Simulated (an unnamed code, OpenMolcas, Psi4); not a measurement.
# CH4AlNO at 10 levels of theory: results, times and hardware

CH4AlNO has 8 atoms, and is taken here as neutral and with spin multiplicity 3, which need not be its ground state. A run at the CCSD(T)/def2-SVPD level (119 basis functions) finished in 4.2 min in the unnamed code, on 1 thread of an Arm Neoverse V2.

Neighbour distances include: Al–O 1.73 Å, Al–N 1.76 Å, Al–C 2.24 Å, C–O 1.42 Å. Single points, computed with the unnamed code. Settings: def2-SVPD (119 functions); unrestricted. Each one ran with 1 thread of an Arm Neoverse V2.

| Method | Energy (hartree) | Correlation energy (hartree) | Wall time | Notes |
| --- | --- | --- | --- | --- |
| BLYP | −412.53105 | – | 52 s |  |
| PBE | −412.24877 | – | 34 s |  |
| r²SCAN | −412.46464 | – | 59 s |  |
| HF | −411.10686 | – | 37 s |  |
| B3LYP | −412.59753 | – | 44 s |  |
| PBE0 | −412.27472 | – | 40 s |  |
| ωB97M-V | −412.48672 | – | 10 min |  |
| MP2 | −411.63704 | −0.53018 | 41 s | 8 frozen orbitals |
| CCSD(T) | −411.69704 | −0.59018 | 4.2 min | 8 frozen orbitals |

No ratio to PBE is drawn for the higher levels, because of different settings or searches for a lower state. MP2 gives 90 % of the correlation energy of CCSD(T).

The geometry is the same as above. Single points, run with OpenMolcas 26.06. Settings: def2-SVPD (119 functions); unrestricted. Hardware for each run: 1 thread of an Intel Xeon 6975P-C (Granite Rapids).

| Method | Energy (hartree) | Dipole (D) |
| --- | --- | --- |
| PBE | −412.24877 | 6.14 |
| r²SCAN | −412.46465 | 6.53 |
| HF | −411.10686 | 6.93 |
| PBE0 | −412.27472 | 6.52 |

The geometry is the same as above. Single points, run with Psi4 1.11. Settings: def2-SVPD (119 functions); unrestricted. Each run used 1 thread of an Intel Xeon 6975P-C (Granite Rapids).

| Method | Energy (hartree) | Dipole (D) | Notes |
| --- | --- | --- | --- |
| ωB97M-V | −412.48672 | 6.62 |  |
| B2PLYP | −412.29163 | – | 8 frozen orbitals; density fitting for correlation |

The CCSD(T) run was launched with `dft run molecule.yaml --threads 1 --pin off --max-ram 3480MiB --events-out events.jsonl --progress --plain --runs-dir runs`.

Each time is the wall time of a single run on a host shared with other jobs, which makes it rough. The unnamed code was a development build of December 2026, and later builds may differ in speed. Unless noted, its times include a search for a lower state from other starts. The results hold for the settings shown, and need not be converged.
